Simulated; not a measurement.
# C5H7N2O at 3 levels of theory: results, times and hardware

C5H7N2O (SMILES Cc1cn(C=O)c[nH+]1) has 15 atoms, and is taken here with a charge of +1 and with spin multiplicity 1. A run at the CCSD(T)/def2-SVP level (147 basis functions) needed 30 s, on 4 threads of an Arm Neoverse V2. Every run below took under a minute.

Neighbour distances include: C–O 1.19 Å, C–N 1.33 to 1.46 Å, C–C 1.37 to 1.49 Å, N–H 1.02 Å. Single points, computed with an electronic-structure code. Hardware for each run: 4 threads of an Arm Neoverse V2.

| Method | Basis | Energy (hartree) | Correlation energy (hartree) | Wall time | Notes |
| --- | --- | --- | --- | --- | --- |
| MP2 | def2-TZVPP (346 functions) | −378.51945 | −1.41442 | 7.2 s | 8 frozen orbitals |
| CCSD(T) | def2-SVP (147 functions) | −377.92929 | −1.24899 | 30 s | 8 frozen orbitals |

No cost ratio is given, since the runs differ in settings.

Another geometry was used too. Neighbour distances include: C–O 1.18 Å, C–N 1.32 to 1.44 Å, C–C 1.36 to 1.47 Å, N–H 1.01 Å. Single point, run with an electronic-structure code. Settings: def2-SVP (147 functions); no search from other starts. r²SCAN-D4 took 1.8 s on 4 threads of an Arm Neoverse V2. Result: energy −378.74768 hartree.

The CCSD(T)/def2-SVP run was launched with `dft run input.yaml --threads 4 --pin off --max-ram 7830MiB --events-out events.jsonl --progress --plain --runs-dir runs`.

Each time is the wall time of a single run on a host shared with other jobs, which makes it rough. The times of the program are those of a development build of December 2026. Unless noted, its times include a search for a lower state from other starts. Results belong to these settings; their convergence is not shown here.
